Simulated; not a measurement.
The cost of calculations on Si2Cl

Si2Cl has 3 atoms, and is taken here as neutral and with spin multiplicity 6, which need not be its ground state. A run at the CCSD(T)/def2-QZVPP level (210 basis functions) finished in 21 s, on 4 threads of an Intel Xeon 6975P-C (Granite Rapids). Every run below took under a minute.

Neighbour distances: Si–Cl 2.08 Å, Si–Si 2.32 Å. Single points, run with an electronic-structure code.

Method          Basis                       Energy (hartree)  Correlation energy (hartree)  Dipole (D)  Wall time  Hardware                                            Notes
LDA             cc-pVDZ (54 functions)      −1035.17011       –                             –           1.2 s      1 thread, Intel Xeon 6975P-C (Granite Rapids)       unrestricted
PBE             cc-pVDZ (54 functions)      −1038.50480       –                             –           2.2 s      1 thread, Intel Xeon 6975P-C (Granite Rapids)       unrestricted
r²SCAN          cc-pVDZ (54 functions)      −1038.91385       –                             1.00        2.4 s      1 thread, Intel Xeon 6975P-C (Granite Rapids)       unrestricted; also forces
HF              cc-pVDZ (54 functions)      −1037.24004       –                             –           0.48 s     1 thread, Intel Xeon 6975P-C (Granite Rapids)       unrestricted
B3LYP           cc-pVDZ (54 functions)      −1039.02195       –                             –           1.1 s      1 thread, Intel Xeon 6975P-C (Granite Rapids)       unrestricted
PBE0            cc-pVDZ (54 functions)      −1038.59772       –                             0.96        1.5 s      1 thread, Intel Xeon 6975P-C (Granite Rapids)       unrestricted; also forces
r²SCAN0         cc-pVDZ (54 functions)      −1038.90508       –                             –           2.7 s      1 thread, Intel Xeon 6975P-C (Granite Rapids)       unrestricted
B2PLYP          cc-pVDZ (54 functions)      −1038.58211       –                             –           1.7 s      1 thread, Intel Xeon 6975P-C (Granite Rapids)       15 frozen orbitals; unrestricted
MP2             STO-3G (27 functions)       −1025.63276       −0.02605                      –           0.12 s     1 thread, Intel Xeon 6975P-C (Granite Rapids)       no frozen orbitals; unrestricted
RPA@PBE         cc-pVDZ (54 functions)      −1037.63326       −0.42500                      –           3.0 s      1 thread, Intel Xeon 6975P-C (Granite Rapids)       15 frozen orbitals; unrestricted
SC-NEVPT2(5,8)  6-31G (39 functions)        −1037.20136       –                             –           1.0 s      1 thread, Intel Xeon 6975P-C (Granite Rapids)       frozen core; restricted open-shell; no search from other starts
CCSD(T)         cc-pVDZ (54 functions)      −1037.50842       −0.26838                      –           4.9 s      1 thread, Intel Xeon 6975P-C (Granite Rapids)       15 frozen orbitals; unrestricted; also forces
CCSD(T)         def2-TZVPP (126 functions)  −1037.62378       −0.36303                      –           12 s       1 × NVIDIA H100 + 2 threads, AMD EPYC 7R13 (Zen 3)  15 frozen orbitals; unrestricted
CCSD(T)         def2-QZVPP (210 functions)  −1037.68303       −0.39282                      –           21 s       4 threads, Intel Xeon 6975P-C (Granite Rapids)      15 frozen orbitals; unrestricted
CCSDT(Q)        cc-pVDZ (54 functions)      −1037.51050       −0.27045                      –           27 s       1 thread, Intel Xeon 6975P-C (Granite Rapids)       15 frozen orbitals; unrestricted

No ratio to PBE/cc-pVDZ is drawn for the higher levels, because of different hardware or settings or searches for a lower state. CCSDT(Q)/cc-pVDZ lies 2.08 millihartree below CCSD(T)/cc-pVDZ.

The CCSD(T)/def2-QZVPP run was launched with:
    dft run in.yaml --threads 4 --pin off --events-out ev --progress --plain --max-ram 9574MiB

Times are wall-clock times, each measured once on a shared host, where other jobs can slow it. Other jobs may have used the GPU too. The times of the program are those of a development build of December 2026. Unless noted, its times include a search for a lower state from other starts. The results hold for the settings shown, and need not be converged.
